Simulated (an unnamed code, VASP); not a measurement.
ScWAs3: PBEsol and r²SCAN

The system is a crystal of composition ScWAs3. A relaxation of cell and atoms at the r²SCAN+rVV10 level (5 atoms, 6×6×6 k mesh) needed 14 min in VASP, with 1 MPI rank on an AMD EPYC (Zen 5).

Starting cell: 5 atoms, space group Pm-3m, edges of 4.830 Å, angles of 90°, 22.54 Å³ per atom. Relaxation of cell and atoms, run with VASP 6.6.1. Settings: plane waves to 550 eV with PAW (As, Sc_sv, W_sv); a 6×6×6 k mesh; no spin polarisation. r²SCAN+rVV10 took 14 min with 1 MPI rank on an AMD EPYC (Zen 5). Result: relaxed volume 22.86 Å³/atom, no gap.

The time of r²SCAN+rVV10 includes a first relaxation with PBE, which took 2.1 min.

Starting cell: 10 atoms, space group P1, edges of 9.640, 4.715 and 4.897 Å, angles of 89.2°, 88.9° and 90.4°, 22.25 Å³ per atom. Relaxation of cell and atoms, run with the unnamed code. Settings: plane waves to 420 eV with PAW; a 2×4×4 k mesh; no spin polarisation; PBEsol. Result: relaxed volume 19.98 Å³/atom, no gap.

Each step of the r²SCAN+rVV10 run was launched with:
    mpirun -np 1 vasp_std > vasp.out

Times are wall-clock times, each measured once on a host shared with other jobs, which makes it rough. Results belong to these settings; their convergence is not shown here.
